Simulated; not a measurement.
# Timings for C2HF3Ge: r²SCAN and PBE0

C2HF3Ge (SMILES C#[C][Ge]([F])([F])[F]) has 7 atoms, and is taken here as neutral and with spin multiplicity 3, which need not be its ground state. A run at the PBE0/def2-TZVPD level (257 basis functions) needed 4.6 min, on 2 threads of an Arm Neoverse V2. Every run below took under five minutes.

Neighbour distances: Ge–F 1.71 Å, Ge–C 1.86 Å, C–C 1.21 Å, C–H 1.08 Å. Single point, run with an electronic-structure code. Settings: def2-TZVPD (257 functions); unrestricted. PBE0 took 4.6 min on 2 threads of an Arm Neoverse V2. Result: energy −2452.73881 hartree.

Another geometry was used too. Neighbour distances: Ge–F 1.70 Å, Ge–C 1.89 Å, C–C 1.20 Å, C–H 1.05 Å. Single point, computed with an electronic-structure code. Settings: def2-SVP (107 functions); unrestricted; no search from other starts. r²SCAN-D4 took 21 s on 2 threads of an Arm Neoverse V2. Result: energy −2452.46624 hartree.

The PBE0/def2-TZVPD run was launched with `dft run input.yaml --threads 2 --pin off --max-ram 5220MiB --events-out events.jsonl --progress --plain --runs-dir runs`.

Each time is the wall time of a single run on a host shared with other jobs, which makes it rough. The program was a development build of December 2026, and later builds may differ in speed. Unless noted, its times include a search for a lower state from other starts. Results belong to these settings; their convergence is not shown here.
